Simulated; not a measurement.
# The cost of calculations on C5H3N3O

C5H3N3O (SMILES N#Cn1ccnc1C=O) has 12 atoms, and is taken here as neutral and with spin multiplicity 1. A run at the r²SCAN-D4/def2-SVP level (141 basis functions) needed 3.6 s, on 2 threads of an Arm Neoverse V2. Every run below took under ten seconds.

Neighbour distances: C–O 1.20 Å, C–N 1.14 to 1.39 Å, C–C 1.37 to 1.45 Å, C–H 1.07 to 1.10 Å. Single points, run with an electronic-structure code. Each one ran with 2 threads of an Arm Neoverse V2.

| Method | Basis | Energy (hartree) | HOMO–LUMO gap (eV) | Wall time | Notes |
| --- | --- | --- | --- | --- | --- |
| r²SCAN-D4 | def2-SVP (141 functions) | −431.20651 | 3.35 | 3.6 s | no search from other starts |
| HF | STO-3G (48 functions) | −423.73862 | – | 0.32 s |  |

No ratio is drawn from the two times, since the runs differ in settings.

The r²SCAN-D4/def2-SVP run was launched with `dft run input.yaml --threads 2 --pin off --max-ram 5220MiB --events-out events.jsonl --progress --plain --runs-dir runs`.

Times are wall-clock times, each measured once on a shared host, where other jobs can slow it. The program was a development build of December 2026, and later builds may differ in speed. Unless noted, its times include a search for a lower state from other starts. Results belong to these settings; their convergence is not shown here.
